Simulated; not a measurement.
# What PBE and CCSD(T) cost for CH4NSe

CH4NSe has 7 atoms, and is taken here with a charge of −1 and with spin multiplicity 1. A run at the CCSD(T)/def2-TZVPPD level (199 basis functions) finished in 2.0 min, on 2 threads of an Arm Neoverse V1. Every run below took under five minutes.

Neighbour distances include: C–Se 1.94 Å, C–N 1.44 Å, Se–H 1.54 Å, N–H 1.01 to 1.02 Å. Single points, computed with an electronic-structure code. Settings: def2-TZVPPD (199 functions). Hardware for each run: 2 threads of an Arm Neoverse V1.
- PBE-D4: 2.7 s; energy −2496.34524 hartree
- r²SCAN-D4: 6.0 s; energy −2496.74865 hartree
- B3LYP-D4: 4.4 s; energy −2496.86633 hartree
- PBE0-D4: 3.9 s; energy −2496.42154 hartree, HOMO–LUMO gap 3.25 eV
- ωB97M-V: 15 s; energy −2496.63182 hartree
- CCSD(T) (11 frozen orbitals): 2.0 min; energy −2495.18837 hartree, correlation energy −0.74085 hartree

At the same numerical settings on the same kind of machine, r²SCAN-D4 took about 2.2 times as long as PBE-D4, ωB97M-V about 5.4 times and CCSD(T) about 45 times. The highest filled level lies above zero in at least one run, where the extra charge is then held only by the finite basis.

The CCSD(T) run was launched with `dft run in.yaml --threads 2 --pin off --events-out ev --progress --plain --max-ram 4352MiB`.

Times are wall-clock times, each measured once on a shared host, where other jobs can slow it. The program was a development build of December 2026, and later builds may differ in speed. Unless noted, its times include a search for a lower state from other starts. Results belong to these settings; their convergence is not shown here.
